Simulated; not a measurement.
# Li2S: results and run times by method

Li2S has 3 atoms, and is taken here as neutral and with spin multiplicity 3, which need not be its ground state. A run at the PBE0-D4/def2-TZVP level (65 basis functions) needed 0.55 s, on 4 threads of an Arm Neoverse V1.

Neighbour distances: Li–S 2.26 Å. Single points, run with an electronic-structure code. Settings: def2-TZVP (65 functions); unrestricted; no search from other starts. Hardware for each run: 4 threads of an Arm Neoverse V1.
- PBE-D4 (started from an earlier run): 0.50 s; energy −413.01041 hartree
- r²SCAN-D4 (started from an earlier run): 1.2 s; energy −413.18914 hartree
- PBE0-D4: 0.55 s; energy −413.04875 hartree

No ratio to PBE-D4 is drawn for r²SCAN-D4 or PBE0-D4, because of different settings or a start from an earlier run.

The PBE0-D4 run was launched with `dft run in.yaml --threads 4 --pin off --events-out ev --progress --plain --max-ram 3916MiB`.

Each time is the wall time of a single run on a host shared with other jobs, which makes it rough. The times of the program are those of a development build of December 2026. The results hold for the settings shown, and need not be converged.
